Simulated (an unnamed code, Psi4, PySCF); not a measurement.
# The cost of calculations on C3H6O

C3H6O (SMILES OC1CC1) has 10 atoms, and is taken here as neutral and with spin multiplicity 1. A run at the CCSD(T)/def2-TZVPP level (208 basis functions) needed 28 s in the unnamed code, on 4 threads of an Intel Xeon Platinum 8488C (Sapphire Rapids).

Neighbour distances: C–O 1.39 Å, C–C 1.48 to 1.51 Å, O–H 0.96 Å, C–H 1.08 to 1.09 Å. Single points, run with the unnamed code. Hardware for each run: 4 threads of an Intel Xeon Platinum 8488C (Sapphire Rapids).

| Method | Basis | Energy (hartree) | Correlation energy (hartree) | HOMO–LUMO gap (eV) | Dipole (D) | Wall time | Notes |
| --- | --- | --- | --- | --- | --- | --- | --- |
| LDA | def2-TZVPP (208 functions) | −191.54284 | – | 6.51 | – | 0.65 s |  |
| BLYP-D4 | def2-TZVPP (208 functions) | −193.12230 | – | 6.30 | – | 1.0 s |  |
| B97M-V | def2-TZVPP (208 functions) | −193.16934 | – | 7.17 | – | 3.4 s |  |
| r²SCAN-D4 | def2-TZVPP (208 functions) | −193.07915 | – | 7.54 | 1.46 | 1.9 s | also forces |
| HSE06-D4 | def2-TZVPP (208 functions) | −192.95974 | – | 8.06 | – | 1.3 s |  |
| PBE0-D4 | def2-TZVPP (208 functions) | −192.97086 | – | 8.84 | – | 1.1 s |  |
| r²SCAN0-D4 | def2-TZVPP (208 functions) | −193.05884 | – | 9.56 | – | 1.9 s |  |
| B2PLYP | def2-TZVPP (208 functions) | −193.02689 | – | – | – | 2.4 s | 4 frozen orbitals |
| MP2 | def2-QZVPP (408 functions) | −192.79960 | −0.79841 | – | – | 9.5 s | 4 frozen orbitals |
| RPA@PBE | def2-TZVPP (208 functions) | −193.15698 | −1.20170 | – | – | 2.4 s | 4 frozen orbitals |
| CCSD(T) | def2-TZVPP (208 functions) | −192.79864 | −0.80644 | – | – | 28 s | 4 frozen orbitals |

On like hardware and at like settings, B2PLYP/def2-TZVPP took about 2.4 times as long as BLYP-D4/def2-TZVPP, RPA@PBE/def2-TZVPP about 2.4 times and CCSD(T)/def2-TZVPP about 28 times. No ratio to BLYP-D4/def2-TZVPP is drawn for r²SCAN-D4/def2-TZVPP or MP2/def2-QZVPP, since the runs differ in settings.

Neighbour distances: C–O 1.39 Å, C–C 1.48 to 1.51 Å, O–H 0.96 Å, C–H 1.08 to 1.09 Å. Single points, run with Psi4 1.11. Settings: 6-31G* (68 functions).

| Method | Energy (hartree) | Correlation energy (hartree) | HOMO–LUMO gap (eV) | Dipole (D) | Notes |
| --- | --- | --- | --- | --- | --- |
| PBE | −192.85318 | – | 7.22 | 1.45 |  |
| r²SCAN | −192.98218 | – | 8.26 | 1.53 |  |
| HF | −191.90560 | – | 17.24 | 1.72 | also forces |
| B3LYP | −193.09819 | – | 9.24 | 1.52 | also forces |
| B2PLYP | −192.87841 | – | – | – | 4 frozen orbitals; density fitting for correlation |
| MP2 | −192.46637 | −0.56076 | – | – | 4 frozen orbitals |
| MP3 | −192.49459 | −0.58899 | – | – | 4 frozen orbitals |
| CCSD(T) | −192.51893 | −0.61333 | – | – | 4 frozen orbitals |

MP2 gives 91 % of the correlation energy of CCSD(T).

Another geometry was used too. Neighbour distances: C–O 1.38 Å, C–C 1.49 to 1.51 Å, O–H 0.96 Å, C–H 1.09 to 1.10 Å. NMR calculations, computed with PySCF 2.14.0 (with in-house routines). Settings: pcSseg-2 (228 functions); density fitting. Each one ran with 1 thread of an Arm Neoverse V1.

| Method | Mean C shielding (ppm) | Mean H shielding (ppm) | HOMO–LUMO gap (eV) |
| --- | --- | --- | --- |
| PBE | 155.2 | 30.19 | 5.99 |
| PBE0 | 161.5 | 30.27 | 8.22 |

The CCSD(T)/def2-TZVPP run was launched with `dft run in.yaml --threads 4 --pin off --events-out ev --progress --plain --max-ram 10444MiB`.

Times are wall-clock times, each measured once on a host shared with other jobs, which makes it rough. The times of the unnamed code are those of a development build of December 2026. Unless noted, its times include a search for a lower state from other starts. Results belong to these settings; their convergence is not shown here.
